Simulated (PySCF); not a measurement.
# C7H9N at 2 levels of theory: results, times and hardware

C7H9N (SMILES CC(C)=C1CC1C#N) has 17 atoms, and is taken here as neutral and with spin multiplicity 1. A TDDFT calculation at the PBE0/def2-SVPD level (232 basis functions) took 36 s in PySCF, on 1 thread of an Intel Xeon Platinum 8488C (Sapphire Rapids).

Neighbour distances: C–N 1.15 Å, C–C 1.31 to 1.53 Å, C–H 1.08 to 1.09 Å. TDDFT calculations with polarisability, computed with PySCF 2.14.0 (with in-house routines). Settings: def2-SVPD (232 functions); density fitting. Hardware for each run: 1 thread of an Intel Xeon Platinum 8488C (Sapphire Rapids).

| Method | Lowest singlet excitation (eV) | HOMO–LUMO gap (eV) | Wall time | Notes |
| --- | --- | --- | --- | --- |
| BHandHLYP | 7.00 | 9.28 | 35 s | 6 singlets and 5 triplets; Tamm–Dancoff |
| PBE0 | 6.59 | 7.28 | 36 s | 6 singlets and 2 triplets |

No ratio is drawn from the two times, since the runs differ in settings.

Times are wall-clock times, each measured once on a host shared with other jobs, which makes it rough. Results belong to these settings; their convergence is not shown here.
